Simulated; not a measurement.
# The cost of calculations on BaCrF6

The system is a crystal of composition BaCrF6. A run at the r²SCAN level (8 atoms, 6×6×6 k mesh) needed 4.2 min, on 1 thread of an Intel Xeon at 2.7 GHz. Every run below took under five minutes.

Cell: 8 atoms, space group R-3m, edges of 4.941 Å, angles of 98.4°, 14.53 Å³ per atom. Single points with forces, stress and populations, computed with an electronic-structure code. Settings: a 6×6×6 k mesh; spin-polarised. Hardware for each run: 1 thread of an Intel Xeon at 2.7 GHz.
- PBE (plane waves to 420 eV with PAW): 36 s; no gap, pressure 0.0 GPa, largest force 0.020 eV/Å, net moment 2.00 μB
- r²SCAN (plane waves to 500 eV with PAW; also bands on a path, DOS and Bader charges): 4.2 min; gap 0.64 eV, pressure −3.6 GPa, largest force 0.329 eV/Å, net moment 2.00 μB

No cost ratio is given, since the runs differ in settings.

The r²SCAN run was launched with `dft run input.yaml --threads 1 --pin off --max-ram 2560MiB --backend cpu --events-out ev --progress --plain --runs-dir out`.

Times are wall-clock times, each measured once on a host shared with other jobs, which makes it rough. The program was a development build of December 2026, and later builds may differ in speed. With spin, its times can include a search for a lower state. Gaps are read on the k mesh, which can miss the band edges. Some runs may not have reached the lowest state. The results hold for the settings shown, and need not be converged.
